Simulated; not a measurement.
What PBE and HSE06 cost for C32P

The system is a supercell of composition C32P. A run at the HSE06 level (33 atoms, 1×1×1 shifted k mesh) finished in 9.4 s, on 8 threads of an Intel Xeon 6975P-C (Granite Rapids), building on an earlier run. Every run below took under ten seconds.

Cell: 33 atoms, edges of 6.186 Å, angles of 109.5°, 5.52 Å³ per atom. Single points with forces, run with an electronic-structure code. Settings: a 1×1×1 shifted k mesh; spin-polarised; total moment held. Each run used 8 threads of an Intel Xeon 6975P-C (Granite Rapids).

Method  Basis                         Gap (eV)  Largest force (eV/Å)  Net moment (μB)  Wall time  Notes
PBE     PAW (an earlier set), 550 eV  0.58      0.015                 1.00             1.1 s
r²SCAN  PAW (an earlier set), 500 eV  1.19      0.829                 1.00             2.2 s
HSE06   PAW (an earlier set), 420 eV  –         0.594                 –                9.4 s      started from an earlier run; also populations, field gradients and analysis of states

No ratio to PBE is drawn for r²SCAN or HSE06, since the runs differ in settings. At one k point in this cell, the results of HSE06 may be off.

The HSE06 run was launched with:
    dft run input.yaml --threads 8 --pin off --max-ram 19783MiB --backend cpu --events-out ev --progress --plain --runs-dir out

Each time is the wall time of a single run on a shared host, where other jobs can slow it. The program was a development build of December 2026, and later builds may differ in speed. With spin, its times can include a search for a lower state. Gaps lie between the cell's highest filled and lowest empty level on the k mesh. The 1×1×1 mesh is coarse, and a denser one would cost more. Results belong to these settings; their convergence is not shown here.
